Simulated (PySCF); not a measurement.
# How long does PBE0 take for C2H5O3S?

C2H5O3S (SMILES CCS(=O)(=O)[O-]) has 11 atoms, and is taken here with a charge of −1 and with spin multiplicity 1. An NMR calculation at the PBE0/aug-pcSseg-1 level (208 basis functions) took 25 s in PySCF, on 1 thread of an Intel Xeon Platinum 8488C (Sapphire Rapids). Every run below took under a minute.

Neighbour distances: S–O 1.46 Å, C–S 1.84 Å, C–C 1.50 Å, C–H 1.09 Å. NMR calculations, computed with PySCF 2.14.0 (with in-house routines). Settings: density fitting. Each run used 1 thread of an Intel Xeon Platinum 8488C (Sapphire Rapids).
- B97-D (cc-pVDZ, 113 functions; continuum solvent, dichloromethane): 6.9 s; mean C shielding 160.8 ppm, mean H shielding 30.28 ppm, HOMO–LUMO gap 6.40 eV
- PBE0 (aug-pcSseg-1, 208 functions; also field gradients and a triplet excitation): 25 s; mean C shielding 153.7 ppm, mean H shielding 29.90 ppm, HOMO–LUMO gap 4.79 eV

No cost ratio is given, since the runs differ in settings.

Each time is the wall time of a single run on a shared host, where other jobs can slow it. The results hold for the settings shown, and need not be converged.
